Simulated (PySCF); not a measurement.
# Timings for CH3BCl4Si: PBE, BHandHLYP and more

CH3BCl4Si (SMILES ClB(Cl)[SiH2]C(Cl)Cl) has 10 atoms, and is taken here as neutral and with spin multiplicity 1. An NMR calculation at the BHandHLYP/pcSseg-1 level (169 basis functions) needed 19 s in PySCF, on 1 thread of an Arm Neoverse V2. Every run below took under a minute.

Neighbour distances include: C–Cl 1.78 to 1.79 Å, B–Cl 1.74 to 1.75 Å, Si–C 1.91 Å, B–Si 2.02 Å. NMR calculations, run with PySCF 2.14.0 (with in-house routines). Settings: pcSseg-1 (169 functions); density fitting. Each run used 1 thread of an Arm Neoverse V2.

| Method | Mean C shielding (ppm) | Mean H shielding (ppm) | HOMO–LUMO gap (eV) | Wall time |
| --- | --- | --- | --- | --- |
| BP86 | 103.1 | 26.39 | 3.63 | 22 s |
| PBE | 104.0 | 26.33 | 3.58 | 21 s |
| BHandHLYP | 117.4 | 26.96 | 8.09 | 19 s |
| WP04 | 92.9 | 27.29 | 5.06 | 20 s |
| ωB97X-D | 117.1 | 26.76 | 9.48 | 27 s |

With matching settings and hardware, ωB97X-D took about 1.3 times as long as PBE.

Each time is the wall time of a single run on a shared host, where other jobs can slow it. The results hold for the settings shown, and need not be converged.
